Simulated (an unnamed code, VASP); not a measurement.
Timings for Mg31O33: PBEsol and HSE06

The system is a supercell of composition Mg31O33 with a charge of +2 per cell. A run at the HSE06 level (64 atoms, 1×1×1 shifted k mesh) took 18 s in the unnamed code, on one NVIDIA GB300 GPU and 8 threads of an Arm Neoverse V2.

Cell: 64 atoms, edges of 8.429 Å, angles of 90°, 9.36 Å³ per atom. Single point with forces, populations and analysis of states, run with the unnamed code. Settings: plane waves to 420 eV with PAW; a 1×1×1 shifted k mesh; no spin polarisation; symmetry off. HSE06 took 18 s on one NVIDIA GB300 GPU and 8 threads of an Arm Neoverse V2. Result: gap 1.48 eV, largest force 0.399 eV/Å.

At one k point in this cell, the results of HSE06 may be off.

The cell is the same as above. Single point with forces, stress and fields on a grid, computed with VASP 6.6.1. Settings: plane waves to 520 eV with PAW (Mg, O); a 1×1×1 shifted k mesh; no spin polarisation; symmetry off. PBEsol result: largest force 0.030 eV/Å.

The HSE06 run was launched with:
    dft run in.yaml --threads 8 --pin off --max-ram 118750MiB --runs-dir r --events-out ev --progress --plain --backend cuda --devices 0,

Each time is the wall time of a single run on a host shared with other jobs, which makes it rough. Other jobs may have used the GPU too. The times of the unnamed code are those of a development build of December 2026. Gaps lie between the cell's highest filled and lowest empty level on the k mesh. The 1×1×1 mesh is coarse, and a denser one would cost more. Results belong to these settings; their convergence is not shown here.
